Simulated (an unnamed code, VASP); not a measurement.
# How long does B3LYP take for Ta?

The system is a crystal of composition Ta. A relaxation of cell and atoms at the B3LYP level (2 atoms, 6×6×3 k mesh) needed 39 s in the unnamed code, on 2 threads of an Arm Neoverse V1.

Starting cell: 2 atoms, space group P6_3/mmc, edges of 2.900, 2.900 and 5.166 Å, angles of 90°, 90° and 120°, 18.82 Å³ per atom. Relaxations of cell and atoms, run with the unnamed code. Settings: no spin polarisation.

| Method | Basis | k mesh | Relaxed volume (Å³/atom) | Gap (eV) | Wall time | Hardware | Notes |
| --- | --- | --- | --- | --- | --- | --- | --- |
| PBE | PAW, 420 eV | 11×11×5 | 18.73 | none | 3.5 s | 2 threads, Arm Neoverse V2 | also fields on a grid |
| r²SCAN | PAW, 500 eV | 11×11×5 | 18.47 | none | 3.7 s | 2 threads, AMD EPYC 9R45 (Zen 5) |  |
| HF | PAW, 420 eV | 6×6×3 | 19.91 | none | 82 s | 1 × NVIDIA H100 + 2 threads, AMD EPYC 7R13 (Zen 3) |  |
| B3LYP | PAW, 420 eV | 6×6×3 | 18.95 | none | 39 s | 2 threads, Arm Neoverse V1 | also fields on a grid |
| HSE06 | PAW, 420 eV | 6×6×3 | 18.46 | none | 41 s | 1 × NVIDIA H100 + 2 threads, AMD EPYC 7R13 (Zen 3) |  |
| PBE0 | PAW, 420 eV | 6×6×3 | 18.46 | none | 33 s | 1 × NVIDIA H100 + 2 threads, AMD EPYC 7R13 (Zen 3) |  |

No ratio to PBE is drawn for the higher levels, since the runs differ in hardware and settings.

The cell is the same as at the start above. Single points with forces, stress and fields on a grid, computed with VASP 6.6.1. Settings: plane waves to 520 eV with PAW (Ta_pv); a 6×6×3 k mesh; no spin polarisation.

| Method | Gap (eV) | Pressure (GPa) |
| --- | --- | --- |
| PBE | none | −1.2 |
| r²SCAN | none | −3.3 |
| B3LYP | none | 1.0 |

The B3LYP (unnamed code) run was launched with `dft run input.yaml --threads 2 --pin off --max-ram 5632MiB --backend cpu --events-out ev --progress --plain --runs-dir out`.

Each time is the wall time of a single run on a shared host, where other jobs can slow it. Other jobs may have used the GPU too. The unnamed code was a development build of December 2026, and later builds may differ in speed. Results belong to these settings; their convergence is not shown here.
